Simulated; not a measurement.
# How long does CCSD(T) take for PH2O2?

PH2O2 (SMILES OP=[OH+]) has 5 atoms, and is taken here with a charge of +1 and with spin multiplicity 1. A run at the CCSD(T)/def2-TZVPP level (132 basis functions) needed 3.9 s, on 2 threads of an Intel Xeon 6975P-C (Granite Rapids).

Neighbour distances: P–O 1.54 to 1.56 Å, O–H 0.98 Å. Single points, computed with an electronic-structure code. Each run used 2 threads of an Intel Xeon 6975P-C (Granite Rapids).

| Method | Basis | Energy (hartree) | Correlation energy (hartree) | HOMO–LUMO gap (eV) | Wall time | Notes |
| --- | --- | --- | --- | --- | --- | --- |
| PBE0 | def2-TZVPD (141 functions) | −492.54012 | – | 6.99 | 0.94 s | also forces |
| CCSD(T) | def2-TZVPP (132 functions) | −492.12202 | −0.63780 | – | 3.9 s | 7 frozen orbitals |

No cost ratio is given, since the runs differ in settings.

Another geometry was used too. Neighbour distances: P–O 1.52 to 1.56 Å, O–H 0.96 to 0.97 Å. Single point, run with an electronic-structure code. Settings: def2-SVP (56 functions); no search from other starts. r²SCAN-D4 took 0.40 s on 2 threads of an Intel Xeon 6975P-C (Granite Rapids). Result: energy −492.40419 hartree, HOMO–LUMO gap 4.99 eV.

The CCSD(T)/def2-TZVPP run was launched with `dft run input.yaml --threads 2 --pin off --max-ram 4350MiB --events-out events.jsonl --progress --plain --runs-dir runs`.

Each time is the wall time of a single run on a shared host, where other jobs can slow it. The times of the program are those of a development build of December 2026. Unless noted, its times include a search for a lower state from other starts. Results belong to these settings; their convergence is not shown here.
